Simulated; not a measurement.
# Timings for CH2BN: PBE, CCSDTQ and more

CH2BN (SMILES BC#N) has 5 atoms, and is taken here as neutral and with spin multiplicity 3, which need not be its ground state. A run at the CCSDTQ/STO-3G level (17 basis functions) finished in 2.0 min, on 1 thread of an Arm Neoverse V2. Every run below took under five minutes.

Neighbour distances: C–N 1.15 Å, B–C 1.51 Å, B–H 1.17 Å. Single points, run with an electronic-structure code. Settings: STO-3G (17 functions); unrestricted. Each one ran with 1 thread of an Arm Neoverse V2.

| Method | Energy (hartree) | Correlation energy (hartree) | Wall time | Notes |
| --- | --- | --- | --- | --- |
| PBE | −117.01619 | – | 2.9 s |  |
| revPBE | −117.15476 | – | 2.9 s |  |
| r²SCAN | −117.11311 | – | 6.6 s |  |
| HF | −116.45605 | – | 0.22 s |  |
| B3LYP | −117.16293 | – | 2.6 s |  |
| HSE06 | −117.01755 | – | 3.6 s |  |
| r²SCAN0 | −117.09188 | – | 9.9 s |  |
| B2PLYP | −116.96632 | – | 3.3 s | 3 frozen orbitals |
| MP2 | −116.56569 | −0.10964 | 0.34 s | 3 frozen orbitals |
| RPA@PBE | −116.72570 | −0.32229 | 4.2 s | 3 frozen orbitals |
| CCSD(T) | −116.60764 | −0.15159 | 0.53 s | 3 frozen orbitals |
| CCSDT | −116.60980 | −0.15375 | 1.8 s | 3 frozen orbitals |
| CCSDT(Q) | −116.61000 | −0.15395 | 2.1 s | 3 frozen orbitals |
| CCSDTQ | −116.60999 | −0.15395 | 2.0 min | 3 frozen orbitals |

No ratio to PBE is drawn for the higher levels, because of different settings or searches for a lower state. CCSDTQ lies 2.35 millihartree below CCSD(T).

The CCSDTQ run was launched with `dft run molecule.yaml --threads 1 --pin off --max-ram 2610MiB --events-out events.jsonl --progress --plain --runs-dir runs`.

Each time is the wall time of a single run on a host shared with other jobs, which makes it rough. The times of the program are those of a development build of December 2026. Unless noted, its times include a search for a lower state from other starts. The results hold for the settings shown, and need not be converged.
